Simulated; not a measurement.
# The cost of calculations on C12H9NO2Te

C12H9NO2Te (SMILES COC(=O)c1[nH]cc2[te]c3ccccc3c12) has 25 atoms, and is taken here as neutral and with spin multiplicity 1. A run at the PBE0-D4/def2-TZVP level (569 basis functions) finished in 26 s, on 8 threads of an Intel Xeon Platinum 8259CL (Cascade Lake).

Neighbour distances include: C–Te 2.08 to 2.11 Å, C–O 1.22 to 1.42 Å, C–N 1.35 to 1.37 Å, C–C 1.37 to 1.45 Å. Single points, computed with an electronic-structure code. Each one ran with 8 threads of an Intel Xeon Platinum 8259CL (Cascade Lake).

| Method | Basis | Energy (hartree) | HOMO–LUMO gap (eV) | Wall time | Notes |
| --- | --- | --- | --- | --- | --- |
| r²SCAN-D4 | def2-SVP (281 functions) | −935.18561 | 2.97 | 6.0 s | no search from other starts; core potential |
| HF | STO-3G (111 functions) | −7202.64860 | – | 1.6 s |  |

No ratio is drawn from the two times, since the runs differ in settings.

Another geometry was used too. Neighbour distances include: C–Te 2.10 to 2.13 Å, C–O 1.22 to 1.43 Å, C–N 1.37 to 1.39 Å, C–C 1.40 to 1.46 Å. Single point, computed with an electronic-structure code. Settings: def2-TZVP (569 functions); core potential. PBE0-D4 took 26 s on 8 threads of an Intel Xeon Platinum 8259CL (Cascade Lake). Result: energy −935.45425 hartree.

The PBE0-D4/def2-TZVP run was launched with `dft run input.yaml --threads 8 --pin off --max-ram 20880MiB --events-out events.jsonl --progress --plain --runs-dir runs`.

Times are wall-clock times, each measured once on a host shared with other jobs, which makes it rough. The times of the program are those of a development build of December 2026. Unless noted, its times include a search for a lower state from other starts. The results hold for the settings shown, and need not be converged.
